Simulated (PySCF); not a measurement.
# Timings for C7H9F: KT2 and PBE0

C7H9F (SMILES C=CC=C(C=C)CF) has 17 atoms, and is taken here as neutral and with spin multiplicity 1. A TDDFT calculation at the PBE0/def2-SVPD level (235 basis functions) needed 61 s in PySCF, on 1 thread of an Arm Neoverse N1.

Neighbour distances: C–F 1.38 Å, C–C 1.33 to 1.50 Å, C–H 1.08 to 1.10 Å. TDDFT calculations with polarisability, run with PySCF 2.14.0 (with in-house routines). Settings: def2-SVPD (235 functions); density fitting. Hardware for each run: 1 thread of an Arm Neoverse N1.

| Method | Lowest singlet excitation (eV) | HOMO–LUMO gap (eV) | Wall time | Notes |
| --- | --- | --- | --- | --- |
| KT2 | 4.85 | 3.10 | 71 s | 6 singlets and 2 triplets; Tamm–Dancoff |
| PBE0 | 4.75 | 4.81 | 61 s | 6 singlets and 2 triplets |

No cost ratio is given, since the runs differ in settings.

Each time is the wall time of a single run on a host shared with other jobs, which makes it rough. Results belong to these settings; their convergence is not shown here.
